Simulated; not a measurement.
# Timings for GaSiH7O: PBE, CCSD(T) and more

GaSiH7O has 10 atoms, and is taken here as neutral and with spin multiplicity 1. A run at the CCSD(T)/def2-TZVPP level (219 basis functions) took 89 s, on 4 threads of an Intel Xeon at 2.5 GHz. Every run below took under five minutes.

Neighbour distances include: Ga–Si 2.70 Å, Ga–O 1.96 Å, Ga–H 1.55 to 1.87 Å, Si–H 1.49 to 1.50 Å. The geometry comes from a search for a transition state. Single points, computed with an electronic-structure code. Hardware for each run: 4 threads of an Intel Xeon at 2.5 GHz.

| Method | Basis | Energy (hartree) | Correlation energy (hartree) | HOMO–LUMO gap (eV) | Wall time | Notes |
| --- | --- | --- | --- | --- | --- | --- |
| BLYP-D4 | def2-TZVPP (219 functions) | −2293.82474 | – | – | 2.8 s |  |
| PBE-D4 | def2-TZVPP (219 functions) | −2293.24477 | – | – | 2.8 s |  |
| B97M-V | def2-TZVPP (219 functions) | −2293.30610 | – | – | 11 s |  |
| r²SCAN-D4 | def2-TZVPP (219 functions) | −2293.69726 | – | – | 4.7 s |  |
| HF | STO-3G (39 functions) | −2264.27420 | – | – | 0.36 s |  |
| B3LYP-D4 | def2-TZVPP (219 functions) | −2293.86153 | – | – | 4.3 s |  |
| PBE0-D4 | def2-TZVPP (219 functions) | −2293.31250 | – | 6.01 | 4.6 s |  |
| ωB97M-V | def2-TZVPP (219 functions) | −2293.59212 | – | – | 11 s |  |
| B2PLYP | def2-TZVPP (219 functions) | −2293.22287 | – | – | 8.6 s | 15 frozen orbitals |
| MP2 | def2-QZVPP (426 functions) | −2292.07475 | −0.93418 | – | 29 s | 15 frozen orbitals |
| RPA@PBE | def2-TZVPP (219 functions) | −2292.12417 | −1.10404 | – | 6.5 s | 15 frozen orbitals |
| CCSD(T) | def2-TZVPP (219 functions) | −2291.80048 | −0.71356 | – | 89 s | 15 frozen orbitals |

At the same numerical settings on the same kind of machine, B2PLYP/def2-TZVPP took about 3.0 times as long as PBE-D4/def2-TZVPP, RPA@PBE/def2-TZVPP about 2.3 times and CCSD(T)/def2-TZVPP about 31 times. No ratio to PBE-D4/def2-TZVPP is drawn for MP2/def2-QZVPP, since the runs differ in settings.

The CCSD(T)/def2-TZVPP run was launched with `dft run in.yaml --threads 4 --pin off --events-out ev --progress --plain --max-ram 9574MiB`.

Each time is the wall time of a single run on a shared host, where other jobs can slow it. The program was a development build of December 2026, and later builds may differ in speed. Unless noted, its times include a search for a lower state from other starts. Results belong to these settings; their convergence is not shown here.
